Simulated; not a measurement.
# The cost of calculations on BPbBiS4

The system is a crystal of composition BPbBiS4. A run at the r²SCAN level (14 atoms, 5×5×3 k mesh) finished in 2.7 min, on 1 thread of an Arm Neoverse V2. Every run below took under five minutes.

Cell: 14 atoms, space group P2_1, edges of 6.138, 6.322 and 9.407 Å, angles of 90°, 107.7° and 90°, 24.85 Å³ per atom. Single points with forces, stress, populations and field gradients, computed with an electronic-structure code. Settings: a 5×5×3 k mesh; no spin polarisation. Each one ran with 1 thread of an Arm Neoverse V2.

| Method | Basis | Gap (eV) | Pressure (GPa) | Largest force (eV/Å) | Wall time | Notes |
| --- | --- | --- | --- | --- | --- | --- |
| PBE | PAW, 420 eV | 2.12 | 0.0 | 0.177 | 85 s | also fields on a grid |
| r²SCAN | PAW, 500 eV | 2.46 | −1.2 | 0.310 | 2.7 min |  |

No ratio is drawn from the two times, since the runs differ in settings.

The r²SCAN run was launched with `dft run input.yaml --threads 1 --pin off --max-ram 2560MiB --backend cpu --events-out ev --progress --plain --runs-dir out`.

Each time is the wall time of a single run on a shared host, where other jobs can slow it. The program was a development build of December 2026, and later builds may differ in speed. Gaps are read on the k mesh, which can miss the band edges. Results belong to these settings; their convergence is not shown here.
